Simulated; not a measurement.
# The cost of calculations on C3H7BFGa

C3H7BFGa (SMILES C=C[B](C)[GaH][F]) has 13 atoms, and is taken here as neutral and with spin multiplicity 1. A run at the CCSD(T)/def2-TZVPP level (301 basis functions) finished in 8.0 s, on one NVIDIA H100 GPU and 2 threads of an AMD EPYC 7R13 (Zen 3). Every run below took under a minute.

Neighbour distances include: Ga–F 1.78 Å, Ga–B 2.10 Å, C–C 1.34 Å, B–C 1.54 to 1.56 Å. Single points, run with an electronic-structure code.

| Method | Basis | Energy (hartree) | Correlation energy (hartree) | HOMO–LUMO gap (eV) | Wall time | Hardware | Notes |
| --- | --- | --- | --- | --- | --- | --- | --- |
| LDA | def2-TZVPP (301 functions) | −2163.10998 | – | 2.78 | 10 s | 1 × NVIDIA H100 + 2 threads, AMD EPYC 7R13 (Zen 3) |  |
| BLYP-D4 | def2-TZVPP (301 functions) | −2168.19474 | – | 2.97 | 7.5 s | 1 × NVIDIA H100 + 2 threads, AMD EPYC 7R13 (Zen 3) |  |
| B97M-V | def2-TZVPP (301 functions) | −2167.79890 | – | 3.46 | 10 s | 1 × NVIDIA H100 + 2 threads, AMD EPYC 7R13 (Zen 3) |  |
| r²SCAN-D3(BJ) | STO-3G (50 functions) | −2142.23651 | – | – | 4.6 s | 2 threads, AMD EPYC 7R13 (Zen 3) |  |
| HSE06-D4 | def2-TZVPP (301 functions) | −2167.64360 | – | 4.21 | 7.5 s | 1 × NVIDIA H100 + 2 threads, AMD EPYC 7R13 (Zen 3) |  |
| PBE0-D4 | def2-TZVPP (301 functions) | −2167.65803 | – | 4.99 | 7.5 s | 1 × NVIDIA H100 + 2 threads, AMD EPYC 7R13 (Zen 3) |  |
| r²SCAN0-D4 | def2-TZVPP (301 functions) | −2167.99026 | – | 5.26 | 11 s | 1 × NVIDIA H100 + 2 threads, AMD EPYC 7R13 (Zen 3) |  |
| B2PLYP | def2-TZVPP (301 functions) | −2167.62939 | – | – | 7.0 s | 1 × NVIDIA H100 + 2 threads, AMD EPYC 7R13 (Zen 3) | 14 frozen orbitals |
| MP2 | def2-QZVPP (584 functions) | −2166.59247 | −1.38012 | – | 10 s | 1 × NVIDIA H100 + 2 threads, AMD EPYC 7R13 (Zen 3) | 14 frozen orbitals |
| RPA@PBE | def2-TZVPP (301 functions) | −2166.81310 | −1.73610 | – | 8.0 s | 1 × NVIDIA H100 + 2 threads, AMD EPYC 7R13 (Zen 3) | 14 frozen orbitals |
| CCSD(T) | def2-TZVPP (301 functions) | −2166.31391 | −1.15318 | – | 8.0 s | 1 × NVIDIA H100 + 2 threads, AMD EPYC 7R13 (Zen 3) | 14 frozen orbitals |

No ratio to LDA/def2-TZVPP is drawn for the higher levels, because of different hardware or settings or a GPU on a shared host. A busy host probably lengthened several of these runs.

The CCSD(T)/def2-TZVPP run was launched with `dft run in.yaml --threads 2 --pin off --events-out ev --progress --plain --max-ram 32768MiB --backend cuda --devices 0, --max-vram 18GiB`.

Times are wall-clock times, each measured once on a host shared with other jobs, which makes it rough. Other jobs may have used the GPU too. The times of the program are those of a development build of December 2026. Unless noted, its times include a search for a lower state from other starts. Results belong to these settings; their convergence is not shown here.
